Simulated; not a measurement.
What r²SCAN and CCSD(T) cost for C6H7NS

C6H7NS (SMILES Cc1ccc(S)cn1) has 15 atoms, and is taken here as neutral and with spin multiplicity 1. A run at the CCSD(T)/def2-SVP level (151 basis functions) needed 96 s, on 2 threads of an Arm Neoverse V1.

Neighbour distances include: C–S 1.76 Å, C–N 1.33 Å, C–C 1.39 to 1.50 Å, S–H 1.35 Å. Single points, run with an electronic-structure code. Each run used 2 threads of an Arm Neoverse V1.

Method   Basis                       Energy (hartree)  Correlation energy (hartree)  Wall time  Notes
MP2      def2-TZVPP (357 functions)  −684.70721        −1.33291                      29 s       12 frozen orbitals
CCSD(T)  def2-SVP (151 functions)    −684.10707        −1.18525                      96 s       12 frozen orbitals

No cost ratio is given, since the runs differ in settings.

Another geometry was used too. Neighbour distances include: C–S 1.76 Å, C–N 1.32 to 1.33 Å, C–C 1.38 to 1.50 Å, S–H 1.33 Å. Single point, run with an electronic-structure code. Settings: def2-SVP (151 functions); no search from other starts. r²SCAN-D4 took 5.1 s on 2 threads of an Arm Neoverse V1. Result: energy −685.26738 hartree, HOMO–LUMO gap 4.10 eV.

The CCSD(T)/def2-SVP run was launched with:
    dft run input.yaml --threads 2 --pin off --max-ram 5220MiB --events-out events.jsonl --progress --plain --runs-dir runs

Each time is the wall time of a single run on a host shared with other jobs, which makes it rough. The program was a development build of December 2026, and later builds may differ in speed. Unless noted, its times include a search for a lower state from other starts. Results belong to these settings; their convergence is not shown here.
